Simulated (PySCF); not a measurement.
GeSiN2H7 at 2 levels of theory: results, times and hardware

GeSiN2H7 (SMILES [SiH3]N[N][GeH3]) has 11 atoms, and is taken here as neutral and with spin multiplicity 2. A run at the B3LYP-D3(BJ)/def2-TZVP level (189 basis functions) took 40 s in PySCF, on 1 thread of an Intel Xeon at 2.5 GHz. Every run below took under a minute.

Neighbour distances include: Ge–N 1.86 Å, Si–N 1.77 Å, N–N 1.33 Å, Ge–H 1.53 to 1.55 Å. Single points, computed with PySCF 2.14.0 (with in-house routines). Settings: unrestricted; density fitting. Each one ran with 1 thread of an Intel Xeon at 2.5 GHz.

Method        Basis                        Energy (hartree)  Dipole (D)  Wall time
HF            aug-pcseg-1 (172 functions)  −2476.89400       1.46        14 s
B3LYP-D3(BJ)  def2-TZVP (189 functions)    −2480.28593       1.71        40 s

No ratio is drawn from the two times, since the runs differ in settings.

Each time is the wall time of a single run on a shared host, where other jobs can slow it. The results hold for the settings shown, and need not be converged.
